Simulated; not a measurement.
# LiVPO4F at 2 levels of theory: results, times and hardware

The system is a periodic cell of composition LiVPO4F. A run at the r²SCAN level (16 atoms, 7×7×5 k mesh) needed 2.4 min, on 1 thread of an Intel Xeon 6975P-C (Granite Rapids). Every run below took under five minutes.

Cell: 16 atoms, space group P-1, edges of 5.238, 5.391 and 7.427 Å, angles of 106.9°, 108.7° and 97.8°, 11.49 Å³ per atom. Single points with forces, stress, populations and field gradients, run with an electronic-structure code. Settings: a 7×7×5 k mesh; no spin polarisation. Each run used 1 thread of an Intel Xeon 6975P-C (Granite Rapids).
- PBE (plane waves to 420 eV with PAW; also fields on a grid): 79 s; no gap, pressure −2.9 GPa, largest force 0.685 eV/Å
- r²SCAN (plane waves to 500 eV with PAW): 2.4 min; no gap, pressure −8.1 GPa, largest force 0.472 eV/Å

No ratio is drawn from the two times, since the runs differ in settings.

The r²SCAN run was launched with `dft run input.yaml --threads 1 --pin off --max-ram 3072MiB --backend cpu --events-out ev --progress --plain --runs-dir out`.

Each time is the wall time of a single run on a host shared with other jobs, which makes it rough. The program was a development build of December 2026, and later builds may differ in speed. The results hold for the settings shown, and need not be converged.
